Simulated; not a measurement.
# What r²SCAN and CCSD(T) cost for CH2BGaN

CH2BGaN has 6 atoms, and is taken here with a charge of +1 and with spin multiplicity 1. A run at the CCSD(T)/def2-TZVP level (153 basis functions) took 17 s, on 1 thread of an Intel Xeon 6975P-C (Granite Rapids). Every run below took under a minute.

Neighbour distances include: Ga–N 2.28 Å, C–N 1.30 Å, B–N 1.44 Å, B–C 1.47 Å. Single points, run with an electronic-structure code. Each one ran with 1 thread of an Intel Xeon 6975P-C (Granite Rapids).

| Method | Basis | Energy (hartree) | Correlation energy (hartree) | HOMO–LUMO gap (eV) | Wall time | Notes |
| --- | --- | --- | --- | --- | --- | --- |
| PBE0 | def2-TZVPD (183 functions) | −2043.12928 | – | 5.44 | 4.5 s | also forces |
| CCSD(T) | def2-TZVP (153 functions) | −2041.87272 | −0.64908 | – | 17 s | 12 frozen orbitals |

No ratio is drawn from the two times, since the runs differ in settings.

Another geometry was used too. Neighbour distances include: Ga–N 2.31 Å, C–N 1.30 Å, B–N 1.44 Å, B–C 1.47 Å. Single point, run with an electronic-structure code. Settings: def2-SVP (84 functions); no search from other starts. r²SCAN-D4 took 1.3 s on 1 thread of an Intel Xeon 6975P-C (Granite Rapids). Result: energy −2043.06366 hartree, HOMO–LUMO gap 3.81 eV.

The CCSD(T)/def2-TZVP run was launched with `dft run input.yaml --threads 1 --pin off --max-ram 2610MiB --events-out events.jsonl --progress --plain --runs-dir runs`.

Times are wall-clock times, each measured once on a host shared with other jobs, which makes it rough. The program was a development build of December 2026, and later builds may differ in speed. Unless noted, its times include a search for a lower state from other starts. The results hold for the settings shown, and need not be converged.
